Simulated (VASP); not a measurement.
How long does HSE06 take for La3P3?

The system is a slab of composition La3P3. A run at the HSE06 level (6 atoms, 2×2×1 k mesh) took 2.9 min in VASP, on one NVIDIA H100 GPU and 1 MPI rank on an AMD EPYC 7R13 (Zen 3).

Cell: 6 atoms, edges of 4.260, 4.260 and 35.000 Å, angles of 90°. Single point with forces and stress, run with VASP 6.6.1. Settings: plane waves to 520 eV with PAW (La, P); a 2×2×1 k mesh; no spin polarisation. HSE06 (PRECFOCK = Fast) took 2.9 min on one NVIDIA H100 GPU and 1 MPI rank on an AMD EPYC 7R13 (Zen 3). Result: gap 0.32 eV, largest force 0.264 eV/Å.

The time of HSE06 includes a first step with PBE, which took 34 s.

Another structure of this composition, at the start: 6 atoms, edges of 4.228, 4.228 and 23.630 Å, angles of 90°, 90° and 120°. Relaxation of the atoms, run with VASP 6.6.1. Settings: plane waves to 450 eV with PAW (La, P); a 9×9×1 k mesh; no spin polarisation. PBEsol took 37 min with 1 MPI rank on an AMD EPYC (Zen 5). Result: no gap.

Each step of the HSE06 run was launched with:
    mpirun -np 1 vasp_std > vasp.out

Times are wall-clock times, each measured once on a shared host, where other jobs can slow it. Gaps lie between the cell's highest filled and lowest empty level on the k mesh. The 2×2×1 mesh is coarse, and a denser one would cost more. Results belong to these settings; their convergence is not shown here.
